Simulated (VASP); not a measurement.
# LiSr2CN2I3: results and run times by method

The system is a periodic cell of composition LiSr2CN2I3. A run at the r²SCAN level (36 atoms, 3×3×3 k mesh) took 13 min in VASP, with 4 MPI ranks on an Intel Xeon 6975P-C (Granite Rapids).

Cell: 36 atoms, space group Fd-3m, edges of 10.770 Å, angles of 60°, 24.54 Å³ per atom. Single points with forces and stress, run with VASP 6.6.1. Settings: plane waves to 520 eV with PAW (C, I, Li_sv, N, Sr_sv); a 3×3×3 k mesh; no spin polarisation.
- PBE: 25 min with 1 MPI rank on an Intel Xeon (Emerald Rapids); gap 4.18 eV, largest force 0.043 eV/Å
- r²SCAN (also field gradients): 13 min with 4 MPI ranks on an Intel Xeon 6975P-C (Granite Rapids); gap 4.71 eV, largest force 0.445 eV/Å

No cost ratio is given, since the runs differ in hardware and settings. The gap is 0.53 eV wider with r²SCAN than with PBE. The time of r²SCAN includes a first step with PBE, which took 3.4 min.

Each step of the r²SCAN run was launched with `mpirun -np 4 vasp_std > vasp.out`.

Each time is the wall time of a single run on a host shared with other jobs, which makes it rough. Gaps are read on the k mesh, which can miss the band edges. Results belong to these settings; their convergence is not shown here.
